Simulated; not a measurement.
# InSi2H5 at 2 levels of theory: results, times and hardware

InSi2H5 (SMILES [SiH3][SiH2][In]) has 8 atoms, and is taken here as neutral and with spin multiplicity 3, which need not be its ground state. A run at the PBE0/def2-TZVPD level (187 basis functions) took 37 s, on 2 threads of an Intel Xeon 6975P-C (Granite Rapids).

Neighbour distances: In–Si 2.84 Å, Si–Si 2.37 Å, Si–H 1.51 to 1.52 Å. Single point, computed with an electronic-structure code. Settings: def2-TZVPD (187 functions); unrestricted; core potential. PBE0 took 37 s on 2 threads of an Intel Xeon 6975P-C (Granite Rapids). Result: energy −771.82845 hartree.

Another geometry was used too. Neighbour distances: In–Si 2.76 Å, Si–Si 2.33 Å, Si–H 1.46 to 1.53 Å. Single point, computed with an electronic-structure code. Settings: def2-SVP (87 functions); unrestricted; no search from other starts; core potential. r²SCAN-D4 took 1.8 s on 2 threads of an Intel Xeon 6975P-C (Granite Rapids). Result: energy −771.87614 hartree.

The PBE0/def2-TZVPD run was launched with `dft run input.yaml --threads 2 --pin off --max-ram 4350MiB --events-out events.jsonl --progress --plain --runs-dir runs`.

Times are wall-clock times, each measured once on a host shared with other jobs, which makes it rough. The times of the program are those of a development build of December 2026. Unless noted, its times include a search for a lower state from other starts. Results belong to these settings; their convergence is not shown here.
